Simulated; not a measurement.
# Mo3S6 at 5 levels of theory: results, times and hardware

The system is a sheet of composition Mo3S6. A run at the HSE06 level (9 atoms, 6×6×1 k mesh) took 3.6 min, on 4 threads of an Intel Xeon Platinum 8488C (Sapphire Rapids). Every run below took under five minutes.

Cell: 9 atoms, edges of 3.160, 3.160 and 54.648 Å, angles of 90°, 90° and 120°. Single points with analysis of states, computed with an electronic-structure code.
- PBE (plane waves to 420 eV with PAW; 12×12×1 mesh; no spin polarisation): 13 s on 4 threads of an Intel Xeon Platinum 8488C (Sapphire Rapids); gap 1.00 eV
- r²SCAN+SOC (plane waves to 500 eV with fully relativistic PAW; 12×12×1 mesh; noncollinear spin): 2.9 min on 4 threads of an Intel Xeon 6975P-C (Granite Rapids); gap 1.10 eV
- HSE06 (plane waves to 420 eV with PAW; 6×6×1 mesh; no spin polarisation; also fields on a grid): 3.6 min on 4 threads of an Intel Xeon Platinum 8488C (Sapphire Rapids); gap 1.57 eV

No ratio to PBE is drawn for r²SCAN+SOC or HSE06, since the runs differ in hardware or settings.

Another structure of this composition, at the start: 9 atoms, edges of 3.160, 3.160 and 30.420 Å, angles of 90°, 90° and 120°. Relaxations of the atoms and part of the cell, computed with an electronic-structure code. Settings: a 12×12×1 k mesh; no spin polarisation.
- PBE-D3(BJ) (plane waves to 420 eV with PAW): 16 s on 8 threads of an Arm Neoverse V2; gap 1.01 eV
- r²SCAN+rVV10 (plane waves to 500 eV with PAW): 51 s on 8 threads of an Arm Neoverse V1; gap 1.19 eV

No cost ratio is given, since the runs differ in hardware and settings.

The HSE06 run was launched with `dft run input.yaml --threads 4 --pin off --max-ram 14336MiB --backend cpu --events-out ev --progress --plain --runs-dir out`.

Each time is the wall time of a single run on a shared host, where other jobs can slow it. The times of the program are those of a development build of December 2026. With spin, its times can include a search for a lower state. Gaps are read on the k mesh, which can miss the band edges. Results belong to these settings; their convergence is not shown here.
